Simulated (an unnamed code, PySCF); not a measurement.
# CH9N2PSi at 3 levels of theory: results, times and hardware

CH9N2PSi (SMILES C[Si](N)(N)P) has 14 atoms, and is taken here as neutral and with spin multiplicity 1.

Neighbour distances include: Si–P 2.27 Å, Si–N 1.73 Å, Si–C 1.91 Å, P–H 1.38 Å. NMR calculations with field gradients, run with PySCF 2.14.0 (with in-house routines). Settings: density fitting. Hardware for each run: 1 thread of an Intel Xeon 6975P-C (Granite Rapids).
- KT3 (MINI, 42 functions): 4.0 s; mean C shielding 213.7 ppm, mean H shielding 31.04 ppm, HOMO–LUMO gap 6.04 eV
- PBE0 (pcSseg-1, 144 functions): 13 s; mean C shielding 181.7 ppm, mean H shielding 31.27 ppm, HOMO–LUMO gap 7.42 eV

No ratio is drawn from the two times, since the runs differ in settings.

Another geometry was used too. Neighbour distances include: Si–P 2.29 Å, Si–N 1.73 Å, Si–C 1.90 Å, P–H 1.38 to 1.39 Å. Single point with forces, run with the unnamed code. Settings: def2-QZVP (581 functions), r²SCAN, on 4 threads of an Arm Neoverse N1. Result: energy −783.93287 hartree, HOMO–LUMO gap 5.60 eV, dipole 1.05 D.

The r²SCAN/def2-QZVP run was launched with `dft run input.yaml --threads 4 --pin off --max-ram 10800MiB --backend cpu --events-out ev --progress --plain --runs-dir out`.

Each time is the wall time of a single run on a shared host, where other jobs can slow it. Results belong to these settings; their convergence is not shown here.
